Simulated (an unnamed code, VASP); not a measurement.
# What r²SCAN cost for Tl2BiN3

The system is a crystal of composition Tl2BiN3. A relaxation of cell and atoms at the r²SCAN+rVV10 level (6 atoms, 8×8×8 k mesh) took 3.4 min in the unnamed code, on 2 threads of an Arm Neoverse V2.

Starting cell: 6 atoms, space group Imm2, edges of 6.497 Å, angles of 146.4°, 59.3° and 132.6°, 18.44 Å³ per atom. Relaxation of cell and atoms, run with the unnamed code. Settings: plane waves to 500 eV with PAW; an 8×8×8 k mesh; no spin polarisation. r²SCAN+rVV10 took 3.4 min on 2 threads of an Arm Neoverse V2. Result: relaxed volume 18.42 Å³/atom, no gap.

The cell is the same as at the start above. Single point with forces, stress and fields on a grid, run with VASP 6.6.1. Settings: plane waves to 520 eV with PAW (Bi_d, N, Tl_d); a 6×6×6 k mesh; no spin polarisation; PBEsol with 1 MPI rank on an Intel Xeon Platinum 8259CL (Cascade Lake). Result: no gap, pressure 0.0 GPa, largest force 0.008 eV/Å.

The r²SCAN+rVV10 run was launched with `dft run input.yaml --threads 2 --pin off --max-ram 2211MiB --backend cpu --events-out ev --progress --plain --runs-dir out`.

Each time is the wall time of a single run on a shared host, where other jobs can slow it. The times of the unnamed code are those of a development build of December 2026. Results belong to these settings; their convergence is not shown here.
